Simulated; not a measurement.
# H2OCl at 15 levels of theory: results, times and hardware

H2OCl has 4 atoms, and is taken here as neutral and with spin multiplicity 2. A run at the MP2/def2-QZVPP level (187 basis functions) took 16 s, on 2 threads of an Intel Xeon Platinum 8488C (Sapphire Rapids).

Neighbour distances: O–H 0.96 Å. No bond of normal length joins H2O and Cl, which come within 1.97 Å. The geometry need not be a minimum. Single points, computed with an electronic-structure code. Each one ran with 1 thread of an Arm Neoverse V2.

| Method | Basis | Energy (hartree) | Correlation energy (hartree) | Wall time | Notes |
| --- | --- | --- | --- | --- | --- |
| LDA | cc-pVDZ (42 functions) | −534.50639 | – | 2.5 s | unrestricted |
| PBE | cc-pVDZ (42 functions) | −536.29569 | – | 5.0 s | unrestricted |
| r²SCAN | cc-pVDZ (42 functions) | −536.49574 | – | 12 s | unrestricted |
| HF | cc-pVDZ (42 functions) | −535.48641 | – | 0.75 s | unrestricted |
| B3LYP | cc-pVDZ (42 functions) | −536.57914 | – | 1.8 s | unrestricted |
| PBE0 | cc-pVDZ (42 functions) | −536.32793 | – | 1.9 s | unrestricted |
| ωB97M-V | cc-pVDZ (42 functions) | −536.50239 | – | 31 s | unrestricted |
| B2PLYP | cc-pVDZ (42 functions) | −536.34692 | – | 5.0 s | 6 frozen orbitals; unrestricted |
| RPA@PBE | cc-pVDZ (42 functions) | −535.99518 | −0.56933 | 7.0 s | 6 frozen orbitals; unrestricted |
| MRCISD+Q(3,3) | cc-pVDZ (42 functions) | −535.83087 | – | 2.6 s | frozen core; restricted open-shell |
| CCSD(T) | cc-pVDZ (42 functions) | −535.83229 | −0.34589 | 6.5 s | 6 frozen orbitals; unrestricted |
| CCSDT(Q) | cc-pVDZ (42 functions) | −535.83335 | −0.34694 | 33 s | 6 frozen orbitals; unrestricted |
| full CI | STO-3G (16 functions) | −529.54650 | – | 0.81 s | 6 frozen orbitals; restricted open-shell |

No ratio to PBE/cc-pVDZ is drawn for the higher levels, because of different settings or searches for a lower state. CCSDT(Q)/cc-pVDZ lies 1.06 millihartree below CCSD(T)/cc-pVDZ.

Another geometry was used too. Neighbour distances: Cl–H 1.29 Å, O–H 0.97 Å. No bond of normal length joins HCl and HO, which come within 1.95 Å. Single points, run with an electronic-structure code. Settings: unrestricted. Each one ran with 2 threads of an Intel Xeon Platinum 8488C (Sapphire Rapids).

| Method | Basis | Energy (hartree) | Correlation energy (hartree) | Wall time | Notes |
| --- | --- | --- | --- | --- | --- |
| PBE-D4 | def2-TZVPP (101 functions) | −536.31994 | – | 4.2 s |  |
| MP2 | def2-QZVPP (187 functions) | −535.98603 | −0.44430 | 16 s | 6 frozen orbitals |

No cost ratio is given, since the runs differ in settings.

The MP2/def2-QZVPP run was launched with `dft run in.yaml --threads 2 --pin off --events-out ev --progress --plain --max-ram 4352MiB`.

Each time is the wall time of a single run on a shared host, where other jobs can slow it. The program was a development build of December 2026, and later builds may differ in speed. Unless noted, its times include a search for a lower state from other starts. Results belong to these settings; their convergence is not shown here.
